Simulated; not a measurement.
# What PBE and CCSD(T) cost for C2H3S

C2H3S has 6 atoms, and is taken here with a charge of −1 and with spin multiplicity 1. A run at the CCSD(T)/def2-TZVPPD level (176 basis functions) needed 25 s, on 2 threads of an Arm Neoverse V1. Every run below took under a minute.

Neighbour distances: C–S 1.89 Å, C–C 1.32 Å, S–H 1.35 Å, C–H 1.09 to 1.10 Å. Single points, computed with an electronic-structure code. Settings: def2-TZVPPD (176 functions). Hardware for each run: 2 threads of an Arm Neoverse V1.
- PBE-D4: 1.6 s; energy −475.91609 hartree
- r²SCAN-D4: 3.5 s; energy −476.10850 hartree
- B3LYP-D4: 2.3 s; energy −476.21683 hartree
- PBE0-D4: 2.0 s; energy −475.94824 hartree, HOMO–LUMO gap 3.48 eV
- ωB97M-V: 7.5 s; energy −476.12283 hartree
- CCSD(T) (7 frozen orbitals): 25 s; energy −475.53708 hartree, correlation energy −0.57896 hartree

With matching settings and hardware, r²SCAN-D4 took about 2.2 times as long as PBE-D4, ωB97M-V about 4.7 times and CCSD(T) about 15 times. The highest filled level lies above zero in at least one run, where the extra charge is then held only by the finite basis.

The CCSD(T) run was launched with `dft run in.yaml --threads 2 --pin off --events-out ev --progress --plain --max-ram 4352MiB`.

Times are wall-clock times, each measured once on a host shared with other jobs, which makes it rough. The program was a development build of December 2026, and later builds may differ in speed. Unless noted, its times include a search for a lower state from other starts. Results belong to these settings; their convergence is not shown here.
